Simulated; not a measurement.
# Si16PO31: results and run times by method

The system is a supercell of composition Si16PO31. A run at the r²SCAN level (48 atoms, 3×3×3 k mesh) finished in 7.2 min, on 4 threads of an Arm Neoverse V2.

Starting cell: 48 atoms, edges of 9.906 Å, angles of 119.6°, 119.6° and 90.7°, 14.40 Å³ per atom. Relaxation of the atoms, run with an electronic-structure code. Further output: populations and field gradients. Settings: plane waves to 420 eV with PAW; a 3×3×3 k mesh; spin-polarised. PBE took 26 min on 4 threads of an Arm Neoverse V2. Result: gap 1.45 eV, net moment 1.00 μB.

Cell: 48 atoms, edges of 9.906 Å, angles of 119.6°, 119.6° and 90.7°, 14.40 Å³ per atom. Its atoms' positions may differ from those above. Single point with forces, stress, populations, fields on a grid and field gradients, computed with an electronic-structure code. Settings: plane waves to 500 eV with PAW; a 3×3×3 k mesh; spin-polarised. r²SCAN took 7.2 min on 4 threads of an Arm Neoverse V2. Result: gap 2.14 eV, pressure −2.9 GPa, largest force 0.391 eV/Å, net moment 1.00 μB.

The r²SCAN run was launched with `dft run input.yaml --threads 4 --pin off --max-ram 10240MiB --backend cpu --events-out ev --progress --plain --runs-dir out`.

Each time is the wall time of a single run on a shared host, where other jobs can slow it. The program was a development build of December 2026, and later builds may differ in speed. With spin, its times can include a search for a lower state. Gaps lie between the cell's highest filled and lowest empty level on the k mesh. The results hold for the settings shown, and need not be converged.
